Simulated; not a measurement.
# C14H14O2Ru at 6 levels of theory: results, times and hardware

C14H14O2Ru has 31 atoms, and is taken here with a charge of +1 and with spin multiplicity 2. A run at the B2PLYP/def2-TZVP level (620 basis functions) finished in 33 s, on one NVIDIA H100 GPU and 2 threads of an AMD EPYC 7R13 (Zen 3), building on an earlier run.

Neighbour distances: Ru–C 2.16 to 2.19 Å, C–O 1.23 Å, C–C 1.43 to 1.52 Å, C–H 1.10 to 1.11 Å. Single points, run with an electronic-structure code. Settings: def2-TZVP (620 functions); unrestricted; no search from other starts; density fitting; core potential. Each one ran with one NVIDIA H100 GPU and 2 threads of an AMD EPYC 7R13 (Zen 3).

| Method | Energy (hartree) | Wall time | Notes |
| --- | --- | --- | --- |
| BLYP-D4 | −787.11244 | 7.0 s | started from an earlier run |
| PBE-D4 | −786.55935 | 7.5 s | started from an earlier run |
| r²SCAN-D4 | −787.00964 | 9.0 s | started from an earlier run |
| HF | −782.16663 | 9.6 s | started from an earlier run |
| PBE0-D4 | −786.54178 | 14 s |  |
| B2PLYP | −786.60922 | 33 s | 16 frozen orbitals; started from an earlier run |

No ratio to PBE-D4 is drawn for r²SCAN-D4, PBE0-D4 or B2PLYP, because of different settings or a start from an earlier run.

The B2PLYP run was launched with `dft run in.yaml --threads 2 --pin off --events-out ev --progress --plain --max-ram 22528MiB --backend cuda --devices 0, --max-vram 18GiB`.

Each time is the wall time of a single run on a host shared with other jobs, which makes it rough. Other jobs may have used the GPU too. The program was a development build of December 2026, and later builds may differ in speed. Results belong to these settings; their convergence is not shown here.
